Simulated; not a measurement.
# C3H6F2O at 2 levels of theory: results, times and hardware

C3H6F2O (SMILES FCCOCF) has 12 atoms, and is taken here as neutral and with spin multiplicity 3, which need not be its ground state. A run at the revPBE0/6-31++G** level (144 basis functions) needed 9.0 s, on 4 threads of an Intel Xeon Platinum 8488C (Sapphire Rapids).

Neighbour distances: C–F 1.38 Å, C–O 1.36 to 1.41 Å, C–C 1.50 Å, C–H 1.09 to 1.10 Å. Single points, computed with an electronic-structure code. Hardware for each run: 4 threads of an Intel Xeon Platinum 8488C (Sapphire Rapids).

| Method | Basis | Energy (hartree) | Dipole (D) | Wall time | Notes |
| --- | --- | --- | --- | --- | --- |
| B97 | def2-SVP (114 functions) | −392.05697 | 2.53 | 28 s | restricted open-shell; also forces |
| revPBE0 | 6-31++G** (144 functions) | −392.62386 | – | 9.0 s | unrestricted; density fitting; scalar-relativistic |

No cost ratio is given, since the runs differ in settings.

The revPBE0/6-31++G** run was launched with `dft run in.yaml --threads 4 --pin off --events-out ev --progress --plain --max-ram 10444MiB`.

Each time is the wall time of a single run on a shared host, where other jobs can slow it. The program was a development build of December 2026, and later builds may differ in speed. Unless noted, its times include a search for a lower state from other starts. Results belong to these settings; their convergence is not shown here.
